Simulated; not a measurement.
What B2GP-PLYP and B3LYP cost for C3H6BN

C3H6BN has 11 atoms, and is taken here as neutral and with spin multiplicity 3, which need not be its ground state. A run at the B3LYP-D3(BJ)-ATM/def2-TZVPD level (239 basis functions) finished in 50 s, on 2 threads of an Intel Xeon Platinum 8259CL (Cascade Lake).

Neighbour distances: C–N 1.54 Å, B–N 1.69 Å, C–C 1.82 Å. No bond of normal length joins its 7 pieces, which come within 1.36 Å. The geometry need not be a minimum. Single point with forces, run with an electronic-structure code. Settings: def2-TZVPD (239 functions); unrestricted. B3LYP-D3(BJ)-ATM took 50 s on 2 threads of an Intel Xeon Platinum 8259CL (Cascade Lake). Result: energy −197.08020 hartree, dipole 1.16 D.

Another geometry was used too. Neighbour distances include: C–N 1.57 Å, B–N 1.12 Å, C–C 1.13 to 1.40 Å, C–H 0.69 to 1.33 Å. The geometry need not be a minimum. Single point, computed with an electronic-structure code. Settings: STO-3G (31 functions); unrestricted; density fitting. B2GP-PLYP (5 frozen orbitals) took 0.80 s on 2 threads of an Intel Xeon Platinum 8259CL (Cascade Lake). Result: energy −193.80891 hartree.

The B3LYP-D3(BJ)-ATM/def2-TZVPD run was launched with:
    dft run in.yaml --threads 2 --pin off --events-out ev --progress --plain --max-ram 4352MiB

Times are wall-clock times, each measured once on a host shared with other jobs, which makes it rough. The program was a development build of December 2026, and later builds may differ in speed. Unless noted, its times include a search for a lower state from other starts. Results belong to these settings; their convergence is not shown here.
